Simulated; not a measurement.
# Timings for CH4AlNSn: HF and r²SCAN

CH4AlNSn has 8 atoms, and is taken here as neutral and with spin multiplicity 1. A run at the r²SCAN-D4/def2-SVP level (92 basis functions) took 6.0 s, on 1 thread of an AMD EPYC (Zen 3). Every run below took under ten seconds.

Neighbour distances include: Al–Sn 2.54 Å, Al–N 1.78 Å, C–N 1.25 Å, Sn–H 1.82 Å. Single points, computed with an electronic-structure code. Each one ran with 1 thread of an AMD EPYC (Zen 3).

| Method | Basis | Energy (hartree) | Wall time | Notes |
| --- | --- | --- | --- | --- |
| r²SCAN-D4 | def2-SVP (92 functions) | −551.79901 | 6.0 s | no search from other starts; core potential |
| HF | STO-3G (50 functions) | −6295.67533 | 1.9 s |  |

No cost ratio is given, since the runs differ in settings.

The r²SCAN-D4/def2-SVP run was launched with `dft run input.yaml --threads 1 --pin off --max-ram 2610MiB --events-out events.jsonl --progress --plain --runs-dir runs`.

Each time is the wall time of a single run on a shared host, where other jobs can slow it. The program was a development build of December 2026, and later builds may differ in speed. Unless noted, its times include a search for a lower state from other starts. Results belong to these settings; their convergence is not shown here.
